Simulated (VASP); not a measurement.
# The cost of calculations on YZr3

The system is a crystal of composition YZr3. A relaxation of cell and atoms at the r²SCAN level (4 atoms, 5×5×5 k mesh) finished in 12 min in VASP, with 1 MPI rank on an Intel Xeon Platinum 8488C (Sapphire Rapids).

Starting cell: 4 atoms, space group Pm-3m, edges of 4.119 Å, angles of 90°, 17.47 Å³ per atom. Relaxations of cell and atoms, computed with VASP 6.6.1. Settings: a 5×5×5 k mesh; no spin polarisation. Hardware for each run: 1 MPI rank on an Intel Xeon Platinum 8488C (Sapphire Rapids).
- revPBE-D4 (plane waves to 500 eV with PAW (Y_sv, Zr_sv)): 2.6 min; relaxed volume 24.59 Å³/atom, no gap
- r²SCAN (plane waves to 550 eV with PAW (Y_sv, Zr_sv)): 12 min; relaxed volume 24.99 Å³/atom, no gap

No cost ratio is given, since the runs differ in settings. The time of r²SCAN includes a first relaxation with PBE, which took 2.3 min.

Each step of the r²SCAN run was launched with `mpirun -np 1 vasp_std > vasp.out`.

Times are wall-clock times, each measured once on a host shared with other jobs, which makes it rough. Results belong to these settings; their convergence is not shown here.
